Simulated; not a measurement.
# Timings for Be2H: PBE, full CI and more

Be2H has 3 atoms, and is taken here as neutral and with spin multiplicity 2. A run at the full CI/aug-cc-pVDZ level (55 basis functions) finished in 2.6 min, on 1 thread of an Arm Neoverse V1.

Neighbour distances: Be–Be 2.15 Å, Be–H 1.35 Å. The geometry need not be a minimum. Single points, computed with an electronic-structure code.

| Method | Basis | Energy (hartree) | Correlation energy (hartree) | Wall time | Hardware | Notes |
| --- | --- | --- | --- | --- | --- | --- |
| PBE | aug-cc-pVDZ (55 functions) | −29.89663 | – | 2.2 s | 1 thread, Arm Neoverse V1 | unrestricted |
| r²SCAN | aug-cc-pVDZ (55 functions) | −29.94441 | – | 6.5 s | 1 thread, Arm Neoverse V1 | unrestricted |
| HF | aug-cc-pVDZ (55 functions) | −29.76664 | – | 0.37 s | 1 thread, Arm Neoverse V1 | unrestricted |
| B3LYP | aug-cc-pVDZ (55 functions) | −29.98713 | – | 1.2 s | 1 thread, Arm Neoverse V1 | unrestricted |
| PBE0 | aug-cc-pVDZ (55 functions) | −29.91376 | – | 0.99 s | 1 thread, Arm Neoverse V1 | unrestricted |
| ωB97M-V | aug-cc-pVDZ (55 functions) | −29.93922 | – | 4.4 s | 1 thread, Arm Neoverse V1 | unrestricted |
| PBE-QIDH | aug-cc-pVDZ (55 functions) | −29.90078 | – | 1.8 s | 1 thread, Arm Neoverse V1 | 2 frozen orbitals; unrestricted |
| MP2 | 6-31++G** (44 functions) | −29.81823 | −0.05548 | 0.18 s | 1 thread, Intel Xeon Platinum 8581C (Emerald Rapids) | 2 frozen orbitals; restricted open-shell |
| RPA@PBE | aug-cc-pVDZ (55 functions) | −29.92023 | −0.16016 | 3.5 s | 1 thread, Arm Neoverse V1 | 2 frozen orbitals; unrestricted |
| SC-NEVPT2(3,9) | cc-pVDZ (33 functions) | −29.83705 | – | 1.4 s | 1 thread, Arm Neoverse N1 | frozen core; restricted open-shell; also forces |
| CCSD(T) | aug-cc-pVDZ (55 functions) | −29.84893 | −0.08229 | 1.6 s | 1 thread, Arm Neoverse V1 | 2 frozen orbitals; unrestricted |
| CCSD(T) | def2-QZVPP (102 functions) | −29.86136 | −0.09058 | 1.4 s | 4 threads, Arm Neoverse V2 | 2 frozen orbitals; unrestricted |
| CCSDT | cc-pVDZ (33 functions) | −29.84685 | −0.08201 | 8.6 s | 1 thread, Intel Xeon at 2.5 GHz | 2 frozen orbitals; restricted open-shell |
| CCSDT(Q) | aug-cc-pVDZ (55 functions) | −29.84960 | −0.08296 | 18 s | 1 thread, Arm Neoverse V1 | 2 frozen orbitals; unrestricted |
| full CI | aug-cc-pVDZ (55 functions) | −29.84962 | – | 2.6 min | 1 thread, Arm Neoverse V1 | 2 frozen orbitals; restricted open-shell |

No ratio to PBE/aug-cc-pVDZ is drawn for the higher levels, because of different hardware or settings or searches for a lower state. CCSDT(Q)/aug-cc-pVDZ lies 0.67 millihartree below CCSD(T)/aug-cc-pVDZ. A busy host probably lengthened the run of CCSDT/cc-pVDZ.

The full CI/aug-cc-pVDZ run was launched with `dft run in.yaml --threads 1 --pin off --events-out ev --progress --plain --max-ram 2393MiB`.

Times are wall-clock times, each measured once on a shared host, where other jobs can slow it. The times of the program are those of a development build of December 2026. Unless noted, its times include a search for a lower state from other starts. The results hold for the settings shown, and need not be converged.
